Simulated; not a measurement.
# The cost of calculations on Si3H3OCl

Si3H3OCl (SMILES [SiH]#[Si]O[SiH2]Cl) has 8 atoms, and is taken here as neutral and with spin multiplicity 1. A run at the r²SCAN-D4/def2-SVP level (101 basis functions) needed 1.2 s, on 2 threads of an Intel Xeon 6975P-C (Granite Rapids). Every run below took under ten seconds.

Neighbour distances: Si–Cl 2.02 Å, Si–Si 2.27 Å, Si–O 1.59 to 1.69 Å, Si–H 1.45 to 1.53 Å. Single points, run with an electronic-structure code. Each run used 2 threads of an Intel Xeon 6975P-C (Granite Rapids).

| Method | Basis | Energy (hartree) | HOMO–LUMO gap (eV) | Wall time | Notes |
| --- | --- | --- | --- | --- | --- |
| r²SCAN-D4 | def2-SVP (101 functions) | −1405.07863 | 0.65 | 1.2 s | no search from other starts |
| HF | STO-3G (44 functions) | −1386.94364 | – | 0.20 s |  |

No ratio is drawn from the two times, since the runs differ in settings.

The r²SCAN-D4/def2-SVP run was launched with `dft run input.yaml --threads 2 --pin off --max-ram 4350MiB --events-out events.jsonl --progress --plain --runs-dir runs`.

Times are wall-clock times, each measured once on a shared host, where other jobs can slow it. The times of the program are those of a development build of December 2026. Unless noted, its times include a search for a lower state from other starts. The results hold for the settings shown, and need not be converged.
